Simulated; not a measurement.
# The cost of calculations on C2H3AlSn

C2H3AlSn has 7 atoms, and is taken here as neutral and with spin multiplicity 3, which need not be its ground state. A run at the r²SCAN-D4/def2-SVP level (87 basis functions) took 5.1 s, on 1 thread of an Intel Xeon Platinum 8259CL (Cascade Lake). Every run below took under ten seconds.

Neighbour distances include: Al–Sn 2.64 Å, Sn–C 2.25 Å, Al–C 2.13 Å, C–C 1.22 Å. Single points, run with an electronic-structure code. Settings: unrestricted. Hardware for each run: 1 thread of an Intel Xeon Platinum 8259CL (Cascade Lake).

| Method | Basis | Energy (hartree) | Wall time | Notes |
| --- | --- | --- | --- | --- |
| r²SCAN-D4 | def2-SVP (87 functions) | −534.50232 | 5.1 s | no search from other starts; core potential |
| HF | STO-3G (49 functions) | −6278.71921 | 4.2 s |  |

No ratio is drawn from the two times, since the runs differ in settings. ⟨S²⟩ of the unrestricted determinant reaches 2.29, against 2.00 for a pure spin state.

The r²SCAN-D4/def2-SVP run was launched with `dft run input.yaml --threads 1 --pin off --max-ram 2610MiB --events-out events.jsonl --progress --plain --runs-dir runs`.

Times are wall-clock times, each measured once on a host shared with other jobs, which makes it rough. The times of the program are those of a development build of December 2026. Unless noted, its times include a search for a lower state from other starts. The results hold for the settings shown, and need not be converged.
